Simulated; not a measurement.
# The cost of calculations on Zn3H12Te3

Zn3H12Te3 has 18 atoms, and is taken here with a charge of +1 and with spin multiplicity 2. A run at the PBE-QIDH/def2-SVP level (231 basis functions) needed 58 s, on 4 threads of an Arm Neoverse V1, building on an earlier run.

Neighbour distances: Zn–Te 3.13 Å, Te–H 1.68 Å, Zn–H 1.56 to 1.57 Å. Single points, computed with an electronic-structure code. Settings: def2-SVP (231 functions); unrestricted; no search from other starts; core potential. Hardware for each run: 4 threads of an Arm Neoverse V1.
- PBE-D4 (started from an earlier run): 14 s; energy −6147.37916 hartree
- PBE0-D4: 52 s; energy −6147.50857 hartree
- PBE-QIDH (39 frozen orbitals; started from an earlier run): 58 s; energy −6145.66541 hartree

No ratio to PBE-D4 is drawn for PBE0-D4 or PBE-QIDH, because of different settings or a start from an earlier run.

The PBE-QIDH run was launched with `dft run in.yaml --threads 4 --pin off --events-out ev --progress --plain --max-ram 6963MiB`.

Each time is the wall time of a single run on a host shared with other jobs, which makes it rough. The times of the program are those of a development build of December 2026. Results belong to these settings; their convergence is not shown here.
